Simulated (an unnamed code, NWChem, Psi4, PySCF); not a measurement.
What PBE and CCSD(T) cost for CH4Be

CH4Be (SMILES [BeH][CH3]) has 6 atoms, and is taken here as neutral and with spin multiplicity 1. A run at the CCSD(T)/aug-cc-pVDZ level (82 basis functions) finished in Psi4, on 1 thread of an Intel Xeon Platinum 8488C (Sapphire Rapids).

Neighbour distances: Be–C 1.73 Å, C–H 1.09 Å, Be–H 1.28 Å. Single points, run with the unnamed code. Settings: STO-3G (14 functions). Hardware for each run: 1 thread of an Arm Neoverse V1.

Method    Energy (hartree)  Correlation energy (hartree)  Wall time  Notes
PBE       −54.45833         –                             0.83 s
SVWN5     −53.93287         –                             0.59 s
r²SCAN    −54.52096         –                             1.9 s
HF        −54.15143         –                             0.08 s
B3LYP     −54.57429         –                             0.89 s
HSE06     −54.47849         –                             1.1 s
PBE0      −54.48332         –                             0.83 s
B2PLYP    −54.45210         –                             1.1 s      1 frozen orbital
MP2       −54.22597         −0.07454                      0.08 s     1 frozen orbital
RPA@PBE   −54.30812         −0.16132                      1.2 s      1 frozen orbital
CCSD(T)   −54.25289         −0.10147                      0.14 s     1 frozen orbital
CCSDT     −54.25314         −0.10171                      0.26 s     1 frozen orbital
CCSDT(Q)  −54.25323         −0.10180                      0.30 s     1 frozen orbital
CCSDTQ    −54.25324         −0.10182                      3.6 s      1 frozen orbital
full CI   −54.25325         –                             14 s       1 frozen orbital

On like hardware and at like settings, B2PLYP took about 0.62 times as long as r²SCAN, RPA@PBE about 0.64 times and full CI about 7.5 times. A ratio under one can come from fewer iterations or a quieter host. No ratio to r²SCAN is drawn for some of the others, because of different settings or a very short run. CCSDTQ lies 0.35 millihartree below CCSD(T).

The geometry is the same as above. Single points, run with PySCF 2.14.0. Settings: STO-3G (14 functions). Hardware for each run: 1 thread of an Arm Neoverse V1.

Method   Energy (hartree)  Correlation energy (hartree)  HOMO–LUMO gap (eV)  Dipole (D)  Notes
PBE      −54.45833         –                             6.84                0.79
r²SCAN   −54.52096         –                             7.73                0.71
PBE0     −54.48332         –                             9.39                0.69
B2PLYP   −54.45210         –                             –                   –           1 frozen orbital
MP2      −54.22597         −0.07454                      –                   –           1 frozen orbital
CISD     −54.24781         −0.09638                      –                   –           1 frozen orbital
CCSD(T)  −54.25289         −0.10147                      –                   –           1 frozen orbital
CCSDT    −54.25314         −0.10171                      –                   –           1 frozen orbital

No ratio to PBE is drawn for the higher levels, because of a very short run. CCSDT lies 0.25 millihartree below CCSD(T).

The geometry is the same as above. Single points, run with Psi4 1.11.

Method   Basis                       Energy (hartree)  Correlation energy (hartree)  HOMO–LUMO gap (eV)  Dipole (D)  Hardware                                               Notes
BLYP     def2-TZVPP (106 functions)  −55.22096         –                             6.06                0.48        1 thread, AMD EPYC 9R45 (Zen 5)                        also forces
TPSS     def2-TZVPP (106 functions)  −55.27424         –                             6.45                0.44        1 thread, AMD EPYC 9R45 (Zen 5)                        also forces
B3LYP    6-31G* (38 functions)       −55.24869         –                             7.91                0.49        1 thread, AMD EPYC 9R45 (Zen 5)                        Cartesian functions; also forces
CCSD(T)  aug-cc-pVDZ (82 functions)  −55.06100         −0.23867                      –                   –           1 thread, Intel Xeon Platinum 8488C (Sapphire Rapids)  1 frozen orbital

The geometry is the same as above. Single points, computed with NWChem 7.3.0. Hardware for each run: 1 thread of an Intel Xeon Platinum 8259CL (Cascade Lake).

Method   Basis                       Energy (hartree)  Correlation energy (hartree)  HOMO–LUMO gap (eV)  Dipole (D)  Notes
BP86     pcseg-1 (43 functions)      −55.21621         –                             6.23                0.51        also forces
HF       def2-SVP (43 functions)     −54.77325         –                             14.22               0.33        also forces
PBE0     def2-SVP (43 functions)     −55.10911         –                             –                   –           also forces
MP2      6-31G (26 functions)        −54.91588         −0.11820                      –                   –           1 frozen orbital; also forces
CCSD(T)  aug-cc-pVDZ (82 functions)  −55.06100         −0.23867                      –                   –           1 frozen orbital

No ratio to BP86/pcseg-1 is drawn for PBE0/def2-SVP, MP2/6-31G or CCSD(T)/aug-cc-pVDZ, since the runs differ in settings.

The CCSD(T)/aug-cc-pVDZ (Psi4) run was launched with:
    python run_ase.py

Times are wall-clock times, each measured once on a shared host, where other jobs can slow it. The times of the unnamed code are those of a development build of December 2026. Unless noted, its times include a search for a lower state from other starts. The results hold for the settings shown, and need not be converged.
